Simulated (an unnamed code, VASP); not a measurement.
# The cost of calculations on MnCoGa2

The system is a slab of composition MnCoGa2. A relaxation of the atoms at the r²SCAN level (4 atoms, 5×5×1 shifted k mesh) needed 11 min in the unnamed code, on 2 threads of an Arm Neoverse V1, building on an earlier run.

Starting cell: 4 atoms, edges of 4.100, 4.116 and 19.541 Å, angles of 90°, 90° and 120.5°. Relaxation of the atoms, run with the unnamed code. Further output: DOS, Bader charges, populations and fields on a grid. Settings: plane waves to 500 eV with PAW; a 5×5×1 shifted k mesh; spin-polarised; started from an earlier run. r²SCAN took 11 min on 2 threads of an Arm Neoverse V1. Result: no gap, net moment 4.94 μB.

Another structure of this composition: 4 atoms, edges of 4.192, 4.097 and 13.042 Å, angles of 90°, 90° and 120.4°. Single point with forces and stress, run with VASP 6.6.1. Settings: plane waves to 520 eV with PAW (Co, Ga_d, Mn_pv); a 5×5×1 shifted k mesh; no spin polarisation; PBE. Result: no gap, largest force 1.499 eV/Å.

The forces show that the atoms are well away from equilibrium.

The r²SCAN run was launched with `dft run input.yaml --threads 2 --pin off --max-ram 4096MiB --backend cpu --events-out ev --progress --plain --runs-dir out`.

Times are wall-clock times, each measured once on a shared host, where other jobs can slow it. The unnamed code was a development build of December 2026, and later builds may differ in speed. The 5×5×1 mesh is coarse, and a denser one would cost more. Results belong to these settings; their convergence is not shown here.
